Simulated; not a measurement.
# CH3NSiZn at 2 levels of theory: results, times and hardware

CH3NSiZn has 7 atoms, and is taken here as neutral and with spin multiplicity 1. A run at the r²SCAN-D4/def2-SVP level (92 basis functions) finished in 1.9 s, on 2 threads of an Arm Neoverse V1.

Neighbour distances include: Zn–Si 2.40 Å, Si–N 1.71 Å, C–N 1.24 Å, Si–H 1.49 Å. Single points, run with an electronic-structure code. Each one ran with 2 threads of an Arm Neoverse V1.

| Method | Basis | Energy (hartree) | Wall time | Notes |
| --- | --- | --- | --- | --- |
| r²SCAN-D4 | def2-SVP (92 functions) | −2162.96504 | 1.9 s | no search from other starts |
| HF | STO-3G (40 functions) | −2135.63281 | 1.2 s |  |

No cost ratio is given, since the runs differ in settings.

The r²SCAN-D4/def2-SVP run was launched with `dft run input.yaml --threads 2 --pin off --max-ram 4350MiB --events-out events.jsonl --progress --plain --runs-dir runs`.

Times are wall-clock times, each measured once on a shared host, where other jobs can slow it. The times of the program are those of a development build of December 2026. Unless noted, its times include a search for a lower state from other starts. The results hold for the settings shown, and need not be converged.
